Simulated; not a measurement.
C2H5BrSn: results and run times by method

C2H5BrSn has 9 atoms, and is taken here with a charge of +1 and with spin multiplicity 2. A run at the PBE0/def2-TZVPD level (232 basis functions) finished in 12 s, on 2 threads of an Intel Xeon Platinum 8375C (Ice Lake). Every run below took under a minute.

Neighbour distances: Sn–Br 2.55 Å, Sn–C 2.21 Å, C–C 1.52 Å, C–H 1.10 to 1.11 Å. Single point, run with an electronic-structure code. Settings: def2-TZVPD (232 functions); unrestricted; core potential. PBE0 took 12 s on 2 threads of an Intel Xeon Platinum 8375C (Ice Lake). Result: energy −2867.06138 hartree.

Another geometry was used too. Neighbour distances: Sn–Br 2.54 Å, Sn–C 2.19 Å, C–C 1.52 Å, C–H 1.09 to 1.10 Å. Single point with forces, computed with an electronic-structure code. Settings: def2-TZVPP (230 functions); restricted open-shell; core potential. SVWN5 took 2.5 s on 4 threads of an Intel Xeon 6975P-C (Granite Rapids). Result: energy −2862.82401 hartree.

The PBE0/def2-TZVPD run was launched with:
    dft run input.yaml --threads 2 --pin off --max-ram 4350MiB --events-out events.jsonl --progress --plain --runs-dir runs

Each time is the wall time of a single run on a shared host, where other jobs can slow it. The program was a development build of December 2026, and later builds may differ in speed. Unless noted, its times include a search for a lower state from other starts. Results belong to these settings; their convergence is not shown here.
